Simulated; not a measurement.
GeSb2 at 3 levels of theory: results, times and hardware

GeSb2 has 3 atoms, and is taken here with a charge of +1 and with spin multiplicity 2. A run at the PBE0-D4/def2-TZVP level (148 basis functions) needed 18 s, on 2 threads of an Arm Neoverse V2, building on an earlier run. Every run below took under a minute.

Neighbour distances: Sb–Sb 2.69 Å, Ge–Sb 2.64 Å. Single points, computed with an electronic-structure code. Settings: def2-TZVP (148 functions); unrestricted; no search from other starts; core potential; started from an earlier run. Each one ran with 2 threads of an Arm Neoverse V2.

Method     Energy (hartree)  Wall time
PBE-D4     −2556.97644       6.0 s
r²SCAN-D4  −2557.45634       47 s
PBE0-D4    −2557.03497       18 s

No ratio to PBE-D4 is drawn for r²SCAN-D4 or PBE0-D4, because of a start from an earlier run.

The PBE0-D4 run was launched with:
    dft run in.yaml --threads 2 --pin off --events-out ev --progress --plain --max-ram 4352MiB

Each time is the wall time of a single run on a host shared with other jobs, which makes it rough. The program was a development build of December 2026, and later builds may differ in speed. Results belong to these settings; their convergence is not shown here.
